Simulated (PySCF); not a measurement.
# How long does PBE0 take for C7H13N?

C7H13N (SMILES C1CCN(C2CC2)C1) has 21 atoms, and is taken here as neutral and with spin multiplicity 1. An NMR calculation at the PBE0/pcSseg-1 level (201 basis functions) took 85 s in PySCF, on 1 thread of an Intel Xeon at 2.5 GHz.

Neighbour distances: C–N 1.43 to 1.46 Å, C–C 1.50 to 1.55 Å, C–H 1.09 to 1.10 Å. TDDFT calculation with polarisability, run with PySCF 2.14.0 (with in-house routines). Settings: def2-SVPD (264 functions); density fitting; continuum solvent, acetone. CAM-B3LYP (6 singlets) took 2.0 min on 1 thread of an Intel Xeon at 2.5 GHz. Result: lowest singlet excitation 6.39 eV, HOMO–LUMO gap 9.21 eV.

The geometry is the same as above. NMR calculation, run with PySCF 2.14.0 (with in-house routines). Settings: pcSseg-1 (201 functions); density fitting; continuum solvent, chloroform. PBE0 took 85 s on 1 thread of an Intel Xeon at 2.5 GHz. Result: mean C shielding 154.5 ppm, mean H shielding 29.65 ppm, HOMO–LUMO gap 7.64 eV.

Times are wall-clock times, each measured once on a shared host, where other jobs can slow it. The results hold for the settings shown, and need not be converged.
